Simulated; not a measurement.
# How long does r²SCAN take for TaNi8Si6?

The system is a supercell of composition TaNi8Si6. A run at the r²SCAN level (15 atoms, 4×4×4 k mesh) finished in 50 s, on 8 threads of an Arm Neoverse V1. Every run below took under a minute.

Cell: 15 atoms, edges of 6.549, 7.599 and 6.160 Å, angles of 55.7°, 73.4° and 51°, 13.03 Å³ per atom. Single points with forces, run with an electronic-structure code. Settings: a 4×4×4 k mesh; no spin polarisation. Each one ran with 8 threads of an Arm Neoverse V1.
- LDA (plane waves to 420 eV with PAW (an earlier set)): 16 s; no gap, largest force 0.299 eV/Å
- PBEsol (plane waves to 420 eV with PAW (an earlier set)): 17 s; no gap, largest force 0.120 eV/Å
- r²SCAN (plane waves to 500 eV with PAW (an earlier set)): 50 s; no gap, largest force 0.230 eV/Å

No ratio to LDA is drawn for r²SCAN, since the runs differ in settings.

The r²SCAN run was launched with `dft run input.yaml --threads 8 --pin off --max-ram 19783MiB --backend cpu --events-out ev --progress --plain --runs-dir out`.

Each time is the wall time of a single run on a shared host, where other jobs can slow it. The program was a development build of December 2026, and later builds may differ in speed. The results hold for the settings shown, and need not be converged.
